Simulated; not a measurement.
What r²SCAN and CCSD(T) cost for C5H8OS2

C5H8OS2 (SMILES CSC1SCCC1=O) has 16 atoms, and is taken here as neutral and with spin multiplicity 1. A run at the CCSD(T)/def2-SVP level (160 basis functions) took 41 s, on 4 threads of an Arm Neoverse V2. Every run below took under a minute.

Neighbour distances: C–S 1.82 to 1.85 Å, C–O 1.21 Å, C–C 1.53 Å, C–H 1.10 Å. Single points, run with an electronic-structure code. Hardware for each run: 4 threads of an Arm Neoverse V2.

Method   Basis                       Energy (hartree)  Correlation energy (hartree)  Wall time  Notes
MP2      def2-TZVPP (382 functions)  −1065.45211       −1.41270                      11 s       16 frozen orbitals
CCSD(T)  def2-SVP (160 functions)    −1064.69609       −1.24260                      41 s       16 frozen orbitals

No cost ratio is given, since the runs differ in settings.

Another geometry was used too. Neighbour distances: C–S 1.81 to 1.84 Å, C–O 1.20 Å, C–C 1.51 to 1.52 Å, C–H 1.08 to 1.09 Å. Single point, computed with an electronic-structure code. Settings: def2-SVP (160 functions); no search from other starts. r²SCAN-D4 took 2.3 s on 4 threads of an Arm Neoverse V2. Result: energy −1066.29389 hartree.

The CCSD(T)/def2-SVP run was launched with:
    dft run input.yaml --threads 4 --pin off --max-ram 7830MiB --events-out events.jsonl --progress --plain --runs-dir runs

Times are wall-clock times, each measured once on a host shared with other jobs, which makes it rough. The times of the program are those of a development build of December 2026. Unless noted, its times include a search for a lower state from other starts. The results hold for the settings shown, and need not be converged.
